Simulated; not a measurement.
# Ca2CeO4 at 2 levels of theory: results, times and hardware

The system is a crystal of composition Ca2CeO4. A run at the r²SCAN level (14 atoms, 4×2×6 k mesh) took 2.8 min, on 1 thread of an Arm Neoverse V2.

Cell: 14 atoms, space group Pbam, edges of 5.849, 10.027 and 3.533 Å, angles of 90°, 14.80 Å³ per atom. Single points with forces, stress, populations and field gradients, run with an electronic-structure code. Settings: a 4×2×6 k mesh; no spin polarisation. Hardware for each run: 1 thread of an Arm Neoverse V2.
- PBE (plane waves to 420 eV with PAW): 33 s; gap 2.15 eV, pressure 0.0 GPa, largest force 0.063 eV/Å
- r²SCAN (plane waves to 500 eV with PAW): 2.8 min; gap 2.44 eV, pressure −2.4 GPa, largest force 0.060 eV/Å

No ratio is drawn from the two times, since the runs differ in settings.

The r²SCAN run was launched with `dft run input.yaml --threads 1 --pin off --max-ram 2560MiB --backend cpu --events-out ev --progress --plain --runs-dir out`.

Each time is the wall time of a single run on a host shared with other jobs, which makes it rough. The times of the program are those of a development build of December 2026. Gaps are read on the k mesh, which can miss the band edges. The results hold for the settings shown, and need not be converged.
